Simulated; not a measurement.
# Timings for C3H2Li: r²SCAN and PBE0

C3H2Li (SMILES [Li][c]1c[cH+]1) has 6 atoms, and is taken here with a charge of +1 and with spin multiplicity 3, which need not be its ground state. A run at the PBE0/def2-TZVPD level (146 basis functions) needed 7.2 s, on 1 thread of an Arm Neoverse V2. Every run below took under ten seconds.

Neighbour distances: C–C 1.33 to 1.39 Å, Li–C 2.06 Å, C–H 1.09 Å. Single point, run with an electronic-structure code. Settings: def2-TZVPD (146 functions); unrestricted. PBE0 took 7.2 s on 1 thread of an Arm Neoverse V2. Result: energy −122.44639 hartree.

Another geometry was used too. Neighbour distances: C–C 1.35 to 1.40 Å, Li–C 2.03 Å, C–H 1.07 Å. Single point, run with an electronic-structure code. Settings: def2-SVP (61 functions); unrestricted; no search from other starts. r²SCAN-D4 took 2.6 s on 1 thread of an Arm Neoverse V2. Result: energy −122.40628 hartree.

The PBE0/def2-TZVPD run was launched with `dft run input.yaml --threads 1 --pin off --max-ram 2610MiB --events-out events.jsonl --progress --plain --runs-dir runs`.

Each time is the wall time of a single run on a shared host, where other jobs can slow it. The times of the program are those of a development build of December 2026. Unless noted, its times include a search for a lower state from other starts. Results belong to these settings; their convergence is not shown here.
